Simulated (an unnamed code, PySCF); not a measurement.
# C4H5O at 7 levels of theory: results, times and hardware

C4H5O (SMILES C#CCC[O-]) has 10 atoms, and is taken here with a charge of −1 and with spin multiplicity 1. A run at the CCSD(T)/pcseg-1 level (95 basis functions) took 88 s in PySCF, on 1 thread of an Intel Xeon at 2.5 GHz (Skylake/Cascade Lake).

Neighbour distances: C–O 1.28 Å, C–C 1.20 to 1.63 Å, C–H 1.05 to 1.16 Å. Single points, computed with PySCF 2.14.0. Hardware for each run: 1 thread of an Intel Xeon at 2.5 GHz (Skylake/Cascade Lake).

| Method | Basis | Energy (hartree) | Correlation energy (hartree) | HOMO–LUMO gap (eV) | Wall time | Notes |
| --- | --- | --- | --- | --- | --- | --- |
| BLYP | 3-21G (55 functions) | −229.16644 | – | 2.65 | 38 s | also forces |
| HF | 3-21G (55 functions) | −227.81327 | – | 12.41 | 4.5 s | also forces |
| B3LYP | 6-31G* (80 functions) | −230.53987 | – | 4.80 | 67 s | also forces |
| PBE0 | 3-21G (55 functions) | −228.98563 | – | 4.91 | 39 s | also forces |
| MP2 | 6-311G** (120 functions) | −229.94370 | −0.77099 | – | 80 s | 5 frozen orbitals; also forces |
| CCSD(T) | pcseg-1 (95 functions) | −229.84578 | −0.78747 | – | 88 s | 5 frozen orbitals |

At the same numerical settings on the same kind of machine, PBE0/3-21G took about as long as BLYP/3-21G. No ratio to BLYP/3-21G is drawn for B3LYP/6-31G*, MP2/6-311G** or CCSD(T)/pcseg-1, since the runs differ in settings. The highest filled level lies above zero in at least one run, where the extra charge is then held only by the finite basis.

Another geometry was used too. Neighbour distances: C–O 1.29 Å, C–C 1.20 to 1.62 Å, C–H 1.05 to 1.15 Å. Single point, run with the unnamed code. Settings: def2-SVPD (143 functions); no search from other starts. r²SCAN-D4 result: energy −230.28534 hartree.

The CCSD(T)/pcseg-1 run was launched with `OMP_NUM_THREADS=1 python job.py`.

Each time is the wall time of a single run on a host shared with other jobs, which makes it rough. The unnamed code was a development build of December 2026. The results hold for the settings shown, and need not be converged.
